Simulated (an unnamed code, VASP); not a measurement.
Al7P7: PBEsol and r²SCAN

The system is a slab of composition Al7P7. A relaxation of the atoms at the r²SCAN level (14 atoms, 7×5×1 k mesh) took 6.4 min in the unnamed code, on 1 thread of an Intel Xeon Platinum 8375C (Ice Lake).

Starting cell: 14 atoms, edges of 3.874, 5.479 and 26.622 Å, angles of 90°. Relaxation of the atoms, computed with the unnamed code. Further output: fields on a grid. Settings: plane waves to 500 eV with PAW; a 7×5×1 k mesh; no spin polarisation. r²SCAN took 6.4 min on 1 thread of an Intel Xeon Platinum 8375C (Ice Lake). Result: gap 1.57 eV.

Another structure of this composition, at the start: 14 atoms, edges of 3.868, 5.470 and 26.604 Å, angles of 90°. Relaxation of the atoms, computed with VASP 6.6.1. Settings: plane waves to 450 eV with PAW (Al, P); a 7×5×1 k mesh; no spin polarisation; PBEsol, with 4 MPI ranks on an AMD EPYC 7R13 (Zen 3). Result: gap 1.09 eV.

The r²SCAN run was launched with:
    dft run input.yaml --threads 1 --pin off --max-ram 2560MiB --backend cpu --events-out ev --progress --plain --runs-dir out

Each time is the wall time of a single run on a host shared with other jobs, which makes it rough. The unnamed code was a development build of December 2026, and later builds may differ in speed. Gaps lie between the cell's highest filled and lowest empty level on the k mesh. Results belong to these settings; their convergence is not shown here.
